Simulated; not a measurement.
# How long does CCSD(T) take for Ga3P3?

Ga3P3 has 6 atoms, and is taken here as neutral and with spin multiplicity 1. A run at the CCSD(T)/def2-SVP level (150 basis functions) took 50 s, on 4 threads of an Arm Neoverse N1, building on an earlier run.

Neighbour distances: Ga–Ga 2.85 Å, Ga–P 2.27 to 2.59 Å, P–P 2.15 Å. Single points, computed with an electronic-structure code. Settings: no search from other starts; started from an earlier run. Each run used 4 threads of an Arm Neoverse N1.
- PBE-D4 (def2-TZVP, 255 functions; also forces): 7.5 s; energy −6797.42107 hartree, HOMO–LUMO gap 1.38 eV, dipole 2.91 D
- revPBE-D4 (def2-TZVP, 255 functions): 7.0 s; energy −6798.15615 hartree, HOMO–LUMO gap 1.38 eV
- r²SCAN-D4 (def2-TZVP, 255 functions): 17 s; energy −6798.61931 hartree, HOMO–LUMO gap 1.52 eV
- PBE0-D4 (def2-TZVP, 255 functions): 19 s; energy −6797.59123 hartree, HOMO–LUMO gap 2.62 eV
- ωB97X-V (def2-TZVP, 255 functions): 37 s; energy −6797.97690 hartree, HOMO–LUMO gap 5.97 eV
- CCSD(T) (def2-SVP, 150 functions; 42 frozen orbitals): 50 s; energy −6791.91525 hartree, correlation energy −1.01604 hartree

No ratio to PBE-D4/def2-TZVP is drawn for the higher levels, since the runs differ in settings.

The CCSD(T)/def2-SVP run was launched with `dft run in.yaml --threads 4 --pin off --events-out ev --progress --plain --max-ram 4787MiB`.

Each time is the wall time of a single run on a host shared with other jobs, which makes it rough. The program was a development build of December 2026, and later builds may differ in speed. Results belong to these settings; their convergence is not shown here.
